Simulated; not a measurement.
# BSiH6S: results and run times by method

BSiH6S (SMILES B[SH+][SiH3]) has 9 atoms, and is taken here with a charge of +1 and with spin multiplicity 3, which need not be its ground state. A run at the PBE0/def2-TZVPD level (180 basis functions) needed 34 s, on 1 thread of an Arm Neoverse V1.

Neighbour distances include: Si–S 2.32 Å, B–S 1.85 Å, S–H 1.37 Å, Si–H 1.49 Å. Single point, computed with an electronic-structure code. Settings: def2-TZVPD (180 functions); unrestricted. PBE0 took 34 s on 1 thread of an Arm Neoverse V1. Result: energy −715.38911 hartree.

Another geometry was used too. Neighbour distances include: Si–S 2.37 Å, B–S 1.79 Å, S–H 1.34 Å, Si–H 1.46 Å. Single point, run with an electronic-structure code. Settings: def2-SVP (80 functions); unrestricted; no search from other starts. r²SCAN-D4 took 4.2 s on 1 thread of an Arm Neoverse V1. Result: energy −715.35138 hartree.

The PBE0/def2-TZVPD run was launched with `dft run input.yaml --threads 1 --pin off --max-ram 2610MiB --events-out events.jsonl --progress --plain --runs-dir runs`.

Times are wall-clock times, each measured once on a host shared with other jobs, which makes it rough. The times of the program are those of a development build of December 2026. Unless noted, its times include a search for a lower state from other starts. The results hold for the settings shown, and need not be converged.
